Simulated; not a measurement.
# RbSnS2: results and run times by method

The system is a crystal of composition RbSnS2. A run at the r²SCAN level (4 atoms, 10×10×10 k mesh) finished in 56 s, on 1 thread of an Intel Xeon 6975P-C (Granite Rapids), building on an earlier run. Every run below took under five minutes.

Starting cell: 4 atoms, space group R-3m, edges of 8.054 Å, angles of 29.4°, 27.79 Å³ per atom. Relaxation of cell and atoms, computed with an electronic-structure code. Further output: fields on a grid. Settings: plane waves to 420 eV with PAW; a 12×12×12 k mesh; no spin polarisation. PBE took 88 s on 1 thread of an Intel Xeon Platinum 8488C (Sapphire Rapids). Result: relaxed volume 27.87 Å³/atom, no gap.

Another cell: 4 atoms, space group R-3m, edges of 3.801, 3.801 and 9.109 Å, angles of 78°, 102° and 120°, 27.65 Å³ per atom. Single point with forces, stress, bands on a path, DOS, Bader charges, populations and fields on a grid, computed with an electronic-structure code. Settings: plane waves to 500 eV with PAW; a 10×10×10 k mesh; no spin polarisation; started from an earlier run. r²SCAN took 56 s on 1 thread of an Intel Xeon 6975P-C (Granite Rapids). Result: no gap, pressure −3.2 GPa, largest force 1.275 eV/Å.

The forces show that the atoms are well away from equilibrium.

The r²SCAN run was launched with `dft run input.yaml --threads 1 --pin off --max-ram 2560MiB --backend cpu --events-out ev --progress --plain --runs-dir out`.

Times are wall-clock times, each measured once on a host shared with other jobs, which makes it rough. The times of the program are those of a development build of December 2026. Results belong to these settings; their convergence is not shown here.
